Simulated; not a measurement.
# CH6FGaSi at 11 levels of theory: results, times and hardware

CH6FGaSi (SMILES F[CH2][GaH][SiH3]) has 10 atoms, and is taken here as neutral and with spin multiplicity 1. A run at the CCSD(T)/def2-TZVPP level (236 basis functions) finished in 2.0 min, on 4 threads of an Arm Neoverse V1.

Neighbour distances include: Ga–Si 2.42 Å, Ga–C 1.99 Å, C–F 1.39 Å, Ga–H 1.57 Å. Single points, computed with an electronic-structure code. Hardware for each run: 4 threads of an Arm Neoverse V1.

| Method | Basis | Energy (hartree) | Correlation energy (hartree) | HOMO–LUMO gap (eV) | Dipole (D) | Wall time | Notes |
| --- | --- | --- | --- | --- | --- | --- | --- |
| BLYP-D4 | def2-TZVPP (236 functions) | −2355.98537 | – | 3.36 | – | 2.0 s |  |
| revPBE-D4 | def2-TZVPP (236 functions) | −2355.71252 | – | 3.48 | – | 1.9 s |  |
| B97M-V | def2-TZVPP (236 functions) | −2355.46092 | – | 3.80 | – | 8.5 s |  |
| r²SCAN-D4 | def2-TZVPP (236 functions) | −2355.83488 | – | 3.88 | 1.33 | 3.9 s | also forces |
| HSE06-D4 | def2-TZVPP (236 functions) | −2355.40788 | – | 4.65 | – | 3.2 s |  |
| PBE0-D4 | def2-TZVPP (236 functions) | −2355.42236 | – | 5.42 | – | 2.8 s |  |
| r²SCAN0-D4 | def2-TZVPP (236 functions) | −2355.78781 | – | 5.69 | – | 4.7 s |  |
| PBE-QIDH | def2-TZVPP (236 functions) | −2354.97425 | – | – | – | 5.0 s | 16 frozen orbitals |
| MP2 | def2-QZVPP (453 functions) | −2354.14447 | −1.07176 | – | – | 19 s | 16 frozen orbitals |
| RPA@PBE | def2-TZVPP (236 functions) | −2354.24022 | −1.29417 | – | – | 4.3 s | 16 frozen orbitals |
| CCSD(T) | def2-TZVPP (236 functions) | −2353.86332 | −0.84626 | – | – | 2.0 min | 16 frozen orbitals |

With matching settings and hardware, PBE-QIDH/def2-TZVPP took about 2.5 times as long as BLYP-D4/def2-TZVPP, RPA@PBE/def2-TZVPP about 2.1 times and CCSD(T)/def2-TZVPP about 60 times. No ratio to BLYP-D4/def2-TZVPP is drawn for r²SCAN-D4/def2-TZVPP or MP2/def2-QZVPP, since the runs differ in settings.

The CCSD(T)/def2-TZVPP run was launched with `dft run in.yaml --threads 4 --pin off --events-out ev --progress --plain --max-ram 10444MiB`.

Each time is the wall time of a single run on a host shared with other jobs, which makes it rough. The program was a development build of December 2026, and later builds may differ in speed. Unless noted, its times include a search for a lower state from other starts. Results belong to these settings; their convergence is not shown here.
